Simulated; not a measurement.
Mo16S32 at 4 levels of theory: results, times and hardware

The system is a slab of composition Mo16S32. A run at the HSE06-D3(BJ) level (48 atoms, 1×1×1 k mesh) took 2.4 min, on 8 threads of an Arm Neoverse V1. Every run below took under five minutes.

Cell: 48 atoms, edges of 12.640, 12.640 and 18.630 Å, angles of 90°, 90° and 120°. Single points, run with an electronic-structure code. Settings: a 1×1×1 k mesh; no spin polarisation.

Method        Basis        Gap (eV)  Largest force (eV/Å)  Wall time  Hardware                                            Notes
PBE           PAW, 420 eV  2.23      0.108                 2.0 s      1 × NVIDIA H100 + 4 threads, AMD EPYC 7R13 (Zen 3)  also forces
PBEsol        PAW, 420 eV  2.23      0.271                 2.4 s      1 × NVIDIA H100 + 4 threads, AMD EPYC 7R13 (Zen 3)  also forces
r²SCAN        PAW, 500 eV  2.37      0.113                 4.9 s      1 × NVIDIA H100 + 4 threads, AMD EPYC 7R13 (Zen 3)  also forces
HSE06-D3(BJ)  PAW, 420 eV  2.87      –                     2.4 min    8 threads, Arm Neoverse V1
HSE06-D3(BJ)  PAW, 420 eV  2.87      –                     7.9 s      1 × NVIDIA H100 + 4 threads, AMD EPYC 7R13 (Zen 3)

No ratio to PBE is drawn for r²SCAN, HSE06-D3(BJ) (CPU) or HSE06-D3(BJ) (GPU), since the runs differ in hardware or settings. The gap is 0.64 eV wider with HSE06-D3(BJ) (CPU) than with PBE.

The HSE06-D3(BJ) (CPU) run was launched with:
    dft run input.yaml --threads 8 --pin off --max-ram 15360MiB --backend cpu --events-out ev --progress --plain --runs-dir out

Each time is the wall time of a single run on a shared host, where other jobs can slow it. Other jobs may have used the GPU too. The program was a development build of December 2026, and later builds may differ in speed. Gaps lie between the cell's highest filled and lowest empty level on the k mesh. The results hold for the settings shown, and need not be converged.
